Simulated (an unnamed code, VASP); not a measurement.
# The cost of calculations on Na32Cl33

The system is a supercell of composition Na32Cl33 with a charge of +1 per cell. A relaxation of the atoms at the HSE06 level (65 atoms, 1×1×1 shifted k mesh) finished in 26 s in the unnamed code, on one NVIDIA GB200 GPU and 8 threads of an Arm Neoverse V2.

Starting cell: 65 atoms, edges of 11.200 Å, angles of 90°, 21.61 Å³ per atom. Relaxation of the atoms, run with the unnamed code. Further output: populations and analysis of states. Settings: plane waves to 420 eV with PAW; a 1×1×1 shifted k mesh; no spin polarisation; symmetry off. HSE06 took 26 s on one NVIDIA GB200 GPU and 8 threads of an Arm Neoverse V2. Result: gap 3.69 eV.

The cell is the same as at the start above. Single point with forces and stress, computed with VASP 6.6.1. Settings: plane waves to 400 eV with PAW (Cl, Na_pv); a 1×1×1 shifted k mesh; no spin polarisation; symmetry off; PBEsol. Result: largest force 0.076 eV/Å.

The HSE06 run was launched with `dft run in.yaml --threads 8 --pin off --max-ram 118750MiB --runs-dir r --events-out ev --progress --plain --backend cuda --devices 0, --max-vram 170GiB`.

Each time is the wall time of a single run on a shared host, where other jobs can slow it. Other jobs may have used the GPU too. The times of the unnamed code are those of a development build of December 2026. Gaps lie between the cell's highest filled and lowest empty level on the k mesh. Results belong to these settings; their convergence is not shown here.
